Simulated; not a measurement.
# TiSi3H9O3Cl: results and run times by method

TiSi3H9O3Cl (SMILES [SiH3][O][Ti]([Cl])([O][SiH3])[O][SiH3]) has 17 atoms, and is taken here as neutral and with spin multiplicity 1. A run at the CCSD(T)/def2-TZVPP level (451 basis functions) finished in 47 s, on one NVIDIA H100 GPU and 4 threads of an AMD EPYC 7R13 (Zen 3). Every run below took under a minute.

Neighbour distances: Ti–Cl 2.21 Å, Ti–O 1.77 Å, Si–O 1.64 Å, Si–H 1.48 Å. Single points, run with an electronic-structure code. Each one ran with one NVIDIA H100 GPU and 4 threads of an AMD EPYC 7R13 (Zen 3).

| Method | Basis | Energy (hartree) | Correlation energy (hartree) | HOMO–LUMO gap (eV) | Dipole (D) | Wall time | Notes |
| --- | --- | --- | --- | --- | --- | --- | --- |
| BLYP-D4 | def2-TZVPP (451 functions) | −2409.77126 | – | 4.41 | – | 4.2 s |  |
| revPBE-D4 | def2-TZVPP (451 functions) | −2409.34295 | – | 4.45 | – | 4.7 s |  |
| B97M-V | def2-TZVPP (451 functions) | −2409.13177 | – | 4.88 | – | 6.5 s |  |
| r²SCAN-D4 | def2-TZVPP (451 functions) | −2409.51445 | – | 4.83 | 2.07 | 4.1 s | also forces |
| HSE06-D4 | def2-TZVPP (451 functions) | −2408.73586 | – | 5.97 | – | 4.0 s |  |
| PBE0-D4 | def2-TZVPP (451 functions) | −2408.78307 | – | 6.75 | – | 2.9 s |  |
| r²SCANh-D4 | def2-TZVPP (451 functions) | −2409.47601 | – | 5.70 | – | 3.4 s |  |
| B2PLYP | def2-TZVPP (451 functions) | −2408.95404 | – | – | – | 6.5 s | 28 frozen orbitals |
| MP2 | def2-TZVPD (424 functions) | −2406.70512 | −1.63952 | – | – | 8.0 s | 28 frozen orbitals; also forces |
| RPA@PBE | def2-TZVPP (451 functions) | −2407.68694 | −2.79897 | – | – | 7.0 s | 28 frozen orbitals |
| CCSD(T) | def2-TZVPP (451 functions) | −2406.91242 | −1.84429 | – | – | 47 s | 28 frozen orbitals |

No ratio to BLYP-D4/def2-TZVPP is drawn for the higher levels, because of different settings or a GPU on a shared host.

The CCSD(T)/def2-TZVPP run was launched with `dft run in.yaml --threads 4 --pin off --events-out ev --progress --plain --max-ram 66560MiB --backend cuda --devices 0, --max-vram 37GiB`.

Times are wall-clock times, each measured once on a host shared with other jobs, which makes it rough. Other jobs may have used the GPU too. The times of the program are those of a development build of December 2026. Unless noted, its times include a search for a lower state from other starts. The results hold for the settings shown, and need not be converged.
